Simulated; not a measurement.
# How long does r²SCAN take for CaMg2N2?

The system is a crystal of composition CaMg2N2. A relaxation of cell and atoms at the r²SCAN level (5 atoms, 9×9×4 k mesh) took 80 s, on 1 thread of an Arm Neoverse N1. Every run below took under five minutes.

Starting cell: 5 atoms, space group P-3m1, edges of 3.537, 3.537 and 6.059 Å, angles of 90°, 90° and 120°, 13.13 Å³ per atom. Relaxations of cell and atoms, computed with an electronic-structure code. Settings: no spin polarisation.

| Method | Basis | k mesh | Relaxed volume (Å³/atom) | Gap (eV) | Wall time | Hardware | Notes |
| --- | --- | --- | --- | --- | --- | --- | --- |
| PBE | PAW, 420 eV | 9×9×6 | 13.39 | 2.02 | 44 s | 1 thread, Arm Neoverse V2 |  |
| r²SCAN | PAW, 500 eV | 9×9×4 | 13.07 | 2.77 | 80 s | 1 thread, Arm Neoverse N1 | also fields on a grid |

No ratio is drawn from the two times, since the runs differ in hardware and settings.

The r²SCAN run was launched with `dft run input.yaml --threads 1 --pin off --max-ram 2560MiB --backend cpu --events-out ev --progress --plain --runs-dir out`.

Each time is the wall time of a single run on a shared host, where other jobs can slow it. The times of the program are those of a development build of December 2026. Gaps are read on the k mesh, which can miss the band edges. The results hold for the settings shown, and need not be converged.
